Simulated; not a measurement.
# The cost of calculations on CH3ClLiNOS

CH3ClLiNOS (SMILES O=NCl.[Li][S]C) has 9 atoms, and is taken here as neutral and with spin multiplicity 1. A run at the CCSD(T)/pcseg-1 level (102 basis functions) finished in 34 s, on 1 thread of an Intel Xeon at 2.5 GHz (Skylake/Cascade Lake). Every run below took under a minute.

Neighbour distances include: N–Cl 1.79 Å, C–S 1.82 Å, Li–S 2.13 Å, N–O 1.16 Å. No bond of normal length joins NOCl and CH3LiS, which come within 2.35 Å. Single points, run with an electronic-structure code. Settings: pcseg-1 (102 functions). Each one ran with 1 thread of an Intel Xeon at 2.5 GHz (Skylake/Cascade Lake).

| Method | Energy (hartree) | Correlation energy (hartree) | Wall time | Notes |
| --- | --- | --- | --- | --- |
| PBEsol | −1033.10914 | – | 9.0 s |  |
| HF | −1033.19347 | – | 3.0 s |  |
| B3LYP-D4 | −1035.71805 | – | 7.8 s |  |
| LC-ωPBE | −1035.29460 | – | 6.0 s |  |
| ωB97X-V | −1035.46183 | – | 28 s |  |
| MP2 | −1033.97065 | −0.77718 | 5.4 s | 13 frozen orbitals |
| RPA@PBE | −1034.35598 | −1.22613 | 19 s | 13 frozen orbitals |
| CCSD(T) | −1034.03756 | −0.84409 | 34 s | 13 frozen orbitals |

With matching settings and hardware, MP2 took about 0.90 times as long as LC-ωPBE. A ratio under one can come from fewer iterations or a quieter host. No ratio to LC-ωPBE is drawn for RPA@PBE or CCSD(T), because of different settings or searches for a lower state. MP2 gives 92 % of the correlation energy of CCSD(T).

The CCSD(T) run was launched with `dft run molecule.yaml --threads 1 --pin off --max-ram 2610MiB --events-out events.jsonl --progress --plain --runs-dir runs`.

Times are wall-clock times, each measured once on a shared host, where other jobs can slow it. The program was a development build of December 2026, and later builds may differ in speed. Unless noted, its times include a search for a lower state from other starts. The results hold for the settings shown, and need not be converged.
